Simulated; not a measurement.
What r²SCAN and CCSD(T) cost for CH2ClFSn

CH2ClFSn (SMILES F[CH2][Sn][Cl]) has 6 atoms, and is taken here as neutral and with spin multiplicity 1. A run at the CCSD(T)/def2-TZVP level (161 basis functions) needed 44 s, on 2 threads of an Intel Xeon Platinum 8259CL (Cascade Lake). Every run below took under a minute.

Neighbour distances: Sn–Cl 2.42 Å, Sn–C 2.25 Å, C–F 1.39 Å, C–H 1.12 Å. Single points, run with an electronic-structure code. Settings: core potential. Each one ran with 2 threads of an Intel Xeon Platinum 8259CL (Cascade Lake).

Method   Basis                       Energy (hartree)  Correlation energy (hartree)  HOMO–LUMO gap (eV)  Dipole (D)  Wall time  Notes
PBE0     def2-TZVPD (197 functions)  −813.47115        –                             3.79                1.66        6.3 s      also forces
CCSD(T)  def2-TZVP (161 functions)   −812.37840        −0.95475                      –                   –           44 s       11 frozen orbitals

No cost ratio is given, since the runs differ in settings.

Another geometry was used too. Neighbour distances: Sn–Cl 2.35 Å, Sn–C 2.32 Å, C–F 1.40 Å, C–H 1.10 Å. Single point, computed with an electronic-structure code. Settings: def2-SVP (82 functions); no search from other starts; core potential. r²SCAN-D4 took 1.6 s on 2 threads of an Intel Xeon Platinum 8259CL (Cascade Lake). Result: energy −813.40127 hartree, HOMO–LUMO gap 2.17 eV.

The CCSD(T)/def2-TZVP run was launched with:
    dft run input.yaml --threads 2 --pin off --max-ram 4350MiB --events-out events.jsonl --progress --plain --runs-dir runs

Times are wall-clock times, each measured once on a host shared with other jobs, which makes it rough. The program was a development build of December 2026, and later builds may differ in speed. Unless noted, its times include a search for a lower state from other starts. The results hold for the settings shown, and need not be converged.
